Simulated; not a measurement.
# C6H3FO2S at 4 levels of theory: results, times and hardware

C6H3FO2S (SMILES O=C1C=C(F)C(=O)C(S)=C1) has 13 atoms, and is taken here as neutral and with spin multiplicity 1. A run at the CCSD(T)/def2-SVP level (159 basis functions) took 3.6 min, on 2 threads of an Intel Xeon at 2.5 GHz (Skylake/Cascade Lake).

Neighbour distances include: C–S 1.74 Å, C–F 1.31 Å, C–O 1.21 to 1.22 Å, C–C 1.34 to 1.50 Å. Single points, computed with an electronic-structure code. Each run used 2 threads of an Intel Xeon at 2.5 GHz (Skylake/Cascade Lake).

| Method | Basis | Energy (hartree) | Correlation energy (hartree) | HOMO–LUMO gap (eV) | Dipole (D) | Wall time | Notes |
| --- | --- | --- | --- | --- | --- | --- | --- |
| PBE0 | def2-SVPD (240 functions) | −877.78299 | – | 3.49 | 0.89 | 37 s | also forces |
| MP2 | def2-TZVPP (363 functions) | −877.59626 | −1.78797 | – | – | 85 s | 14 frozen orbitals |
| CCSD(T) | def2-SVP (159 functions) | −876.63149 | −1.52705 | – | – | 3.6 min | 14 frozen orbitals |

No ratio to PBE0/def2-SVPD is drawn for MP2/def2-TZVPP or CCSD(T)/def2-SVP, since the runs differ in settings.

Another geometry was used too. Neighbour distances include: C–S 1.74 Å, C–F 1.34 Å, C–O 1.21 to 1.22 Å, C–C 1.33 to 1.49 Å. Single point, run with an electronic-structure code. Settings: def2-SVP (159 functions); no search from other starts. r²SCAN-D4 took 6.9 s on 2 threads of an Intel Xeon at 2.5 GHz (Skylake/Cascade Lake). Result: energy −878.13815 hartree, HOMO–LUMO gap 1.83 eV.

The CCSD(T)/def2-SVP run was launched with `dft run input.yaml --threads 2 --pin off --max-ram 5220MiB --events-out events.jsonl --progress --plain --runs-dir runs`.

Each time is the wall time of a single run on a host shared with other jobs, which makes it rough. The program was a development build of December 2026, and later builds may differ in speed. Unless noted, its times include a search for a lower state from other starts. Results belong to these settings; their convergence is not shown here.
